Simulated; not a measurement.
# C4H6BNOS at 3 levels of theory: results, times and hardware

C4H6BNOS (SMILES Bc1cnc(OC)s1) has 14 atoms, and is taken here as neutral and with spin multiplicity 1. A run at the CCSD(T)/def2-SVP level (146 basis functions) needed 67 s, on 2 threads of an Arm Neoverse V2. Every run below took under five minutes.

Neighbour distances include: C–S 1.74 to 1.77 Å, C–O 1.32 to 1.43 Å, C–N 1.31 to 1.36 Å, C–C 1.39 Å. Single points, run with an electronic-structure code. Each one ran with 2 threads of an Arm Neoverse V2.

| Method | Basis | Energy (hartree) | Correlation energy (hartree) | Wall time | Notes |
| --- | --- | --- | --- | --- | --- |
| MP2 | def2-TZVPP (343 functions) | −707.93692 | −1.34019 | 20 s | 12 frozen orbitals |
| CCSD(T) | def2-SVP (146 functions) | −707.27999 | −1.17719 | 67 s | 12 frozen orbitals |

No cost ratio is given, since the runs differ in settings.

Another geometry was used too. Neighbour distances include: C–S 1.76 Å, C–O 1.32 to 1.41 Å, C–N 1.29 to 1.34 Å, C–C 1.38 Å. Single point, run with an electronic-structure code. Settings: def2-SVP (146 functions); no search from other starts. r²SCAN-D4 took 3.6 s on 2 threads of an Arm Neoverse V2. Result: energy −708.47109 hartree, HOMO–LUMO gap 3.68 eV.

The CCSD(T)/def2-SVP run was launched with `dft run input.yaml --threads 2 --pin off --max-ram 5220MiB --events-out events.jsonl --progress --plain --runs-dir runs`.

Times are wall-clock times, each measured once on a shared host, where other jobs can slow it. The program was a development build of December 2026, and later builds may differ in speed. Unless noted, its times include a search for a lower state from other starts. The results hold for the settings shown, and need not be converged.
